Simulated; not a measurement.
# What PBE and CCSD cost for Si2F6

Si2F6 (SMILES F[Si](F)(F)[Si](F)(F)F) has 8 atoms, and is taken here as neutral and with spin multiplicity 3, which need not be its ground state. A run at the CCSD/def2-SVP level (120 basis functions) took 6.0 min, on 1 thread of an Intel Xeon 6975P-C (Granite Rapids). Every run below took under ten minutes.

Neighbour distances: Si–Si 2.33 Å, Si–F 1.57 Å. Single points, computed with an electronic-structure code. Settings: def2-SVP (120 functions); unrestricted. Hardware for each run: 1 thread of an Intel Xeon 6975P-C (Granite Rapids).

| Method | Energy (hartree) | Correlation energy (hartree) | Wall time | Notes |
| --- | --- | --- | --- | --- |
| BLYP | −1177.44577 | – | 1.9 min |  |
| PBE | −1176.64362 | – | 90 s |  |
| r²SCAN | −1177.20506 | – | 3.9 min |  |
| HF | −1173.92311 | – | 30 s |  |
| B3LYP | −1177.51462 | – | 85 s |  |
| CAM-B3LYP | −1177.36405 | – | 99 s |  |
| PBE0 | −1176.68180 | – | 85 s |  |
| MP2 | −1175.19834 | −1.27523 | 54 s | 16 frozen orbitals |
| CCSD | −1175.21093 | −1.28781 | 6.0 min | 16 frozen orbitals |

No ratio to PBE is drawn for the higher levels, because of different settings or searches for a lower state. MP2 gives 99 % of the correlation energy of CCSD.

The CCSD run was launched with `dft run job.yaml --threads 1 --pin off --max-ram 3480MiB --events-out events.jsonl --progress --plain --runs-dir runs`.

Each time is the wall time of a single run on a host shared with other jobs, which makes it rough. The program was a development build of December 2026, and later builds may differ in speed. Unless noted, its times include a search for a lower state from other starts. The results hold for the settings shown, and need not be converged.
